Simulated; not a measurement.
GaNH5O2Cl: results and run times by method

GaNH5O2Cl has 10 atoms, and is taken here as neutral and with spin multiplicity 1. A geometry optimisation at the B3LYP/def2-SVP level (117 basis functions) took 17 s, on 4 threads of an Arm Neoverse V1.

Neighbour distances at the start include: Ga–O 1.78 to 1.80 Å, Ga–N 1.81 Å, Cl–H 1.34 Å, O–H 0.97 Å. No bond of normal length joins GaNH4O2 and HCl, which come within 2.20 Å. Geometry optimisation, computed with an electronic-structure code. Settings: def2-SVP (117 functions). B3LYP took 17 s on 4 threads of an Arm Neoverse V1. Result: energy −2592.86209 hartree, dipole 2.59 D.

Neighbour distances at the start include: Ga–O 1.77 to 1.79 Å, Ga–N 1.80 Å, Cl–H 1.32 Å, O–H 0.94 Å. No bond of normal length joins GaNH4O2 and HCl, which come within 2.21 Å. Geometry optimisation, run with an electronic-structure code. Settings: def2-SVP (117 functions). HF took 59 s on 2 threads of an Intel Xeon Platinum 8488C (Sapphire Rapids). Result: energy −2589.37260 hartree, dipole 2.97 D.

The B3LYP run was launched with:
    dft run input.yaml --threads 4 --pin off --max-ram 5120MiB --backend cpu --events-out ev --progress --plain --runs-dir out

Each time is the wall time of a single run on a shared host, where other jobs can slow it. The times of the program are those of a development build of December 2026. Unless noted, its times include a search for a lower state from other starts. The results hold for the settings shown, and need not be converged.
